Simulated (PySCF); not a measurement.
# C5H12OSi2 at 2 levels of theory: results, times and hardware

C5H12OSi2 (SMILES CC(C)O[SiH2]C#C[SiH3]) has 20 atoms, and is taken here as neutral and with spin multiplicity 1. An NMR calculation at the PBE0/pcSseg-1 level (210 basis functions) needed 2.8 min in PySCF, on 1 thread of an Intel Xeon at 2.5 GHz. Every run below took under five minutes.

Neighbour distances include: Si–O 1.66 Å, Si–C 1.84 Å, C–O 1.42 Å, C–C 1.23 to 1.52 Å. NMR calculations, computed with PySCF 2.14.0 (with in-house routines). Settings: pcSseg-1 (210 functions); density fitting. Each run used 1 thread of an Intel Xeon at 2.5 GHz.
- PBE0 (also field gradients and fields on a grid): 2.8 min; mean C shielding 113.1 ppm, mean H shielding 28.47 ppm, HOMO–LUMO gap 7.20 eV
- ωB97X-D: 2.2 min; mean C shielding 113.4 ppm, mean H shielding 28.62 ppm, HOMO–LUMO gap 10.82 eV

No cost ratio is given, since the runs differ in settings.

Each time is the wall time of a single run on a host shared with other jobs, which makes it rough. The results hold for the settings shown, and need not be converged.
